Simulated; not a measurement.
# CH6F4Si3: results and run times by method

CH6F4Si3 (SMILES FC(F)(F)[Si](F)([SiH3])[SiH3]) has 14 atoms, and is taken here as neutral and with spin multiplicity 1. A run at the CCSD(T)/def2-SVP level (154 basis functions) needed 4.7 min, on 2 threads of an AMD EPYC (Zen 3). Every run below took under five minutes.

Neighbour distances include: Si–Si 2.34 Å, Si–F 1.63 Å, Si–C 1.94 Å, C–F 1.34 to 1.35 Å. Single points, computed with an electronic-structure code. Hardware for each run: 2 threads of an AMD EPYC (Zen 3).
- MP2 (def2-TZVPP, 365 functions; 20 frozen orbitals): 90 s; energy −1307.71392 hartree, correlation energy −1.51502 hartree
- CCSD(T) (def2-SVP, 154 functions; 20 frozen orbitals): 4.7 min; energy −1306.58500 hartree, correlation energy −1.24974 hartree

No ratio is drawn from the two times, since the runs differ in settings.

Another geometry was used too. Neighbour distances include: Si–Si 2.33 Å, Si–F 1.63 Å, Si–C 1.96 Å, C–F 1.35 to 1.36 Å. Single point, computed with an electronic-structure code. Settings: def2-SVP (154 functions); no search from other starts. r²SCAN-D4 took 11 s on 2 threads of an AMD EPYC (Zen 3). Result: energy −1308.72685 hartree, HOMO–LUMO gap 5.56 eV.

The CCSD(T)/def2-SVP run was launched with `dft run input.yaml --threads 2 --pin off --max-ram 5220MiB --events-out events.jsonl --progress --plain --runs-dir runs`.

Each time is the wall time of a single run on a host shared with other jobs, which makes it rough. The times of the program are those of a development build of December 2026. Unless noted, its times include a search for a lower state from other starts. Results belong to these settings; their convergence is not shown here.
